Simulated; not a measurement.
# Timings for CH4F2NSi: HF and r²SCAN

CH4F2NSi (SMILES C[N][SiH](F)F) has 9 atoms, and is taken here as neutral and with spin multiplicity 2. A run at the r²SCAN-D4/def2-SVP level (94 basis functions) took 1.8 s, on 2 threads of an Intel Xeon 6975P-C (Granite Rapids). Every run below took under ten seconds.

Neighbour distances include: Si–F 1.59 to 1.60 Å, Si–N 1.68 Å, C–N 1.38 Å, Si–H 1.45 Å. Single points, computed with an electronic-structure code. Settings: unrestricted. Hardware for each run: 2 threads of an Intel Xeon 6975P-C (Granite Rapids).

| Method | Basis | Energy (hartree) | Wall time | Notes |
| --- | --- | --- | --- | --- |
| r²SCAN-D4 | def2-SVP (94 functions) | −584.02552 | 1.8 s | no search from other starts |
| HF | STO-3G (33 functions) | −575.15676 | 0.24 s |  |

No ratio is drawn from the two times, since the runs differ in settings.

The r²SCAN-D4/def2-SVP run was launched with `dft run input.yaml --threads 2 --pin off --max-ram 4350MiB --events-out events.jsonl --progress --plain --runs-dir runs`.

Each time is the wall time of a single run on a shared host, where other jobs can slow it. The times of the program are those of a development build of December 2026. Unless noted, its times include a search for a lower state from other starts. The results hold for the settings shown, and need not be converged.
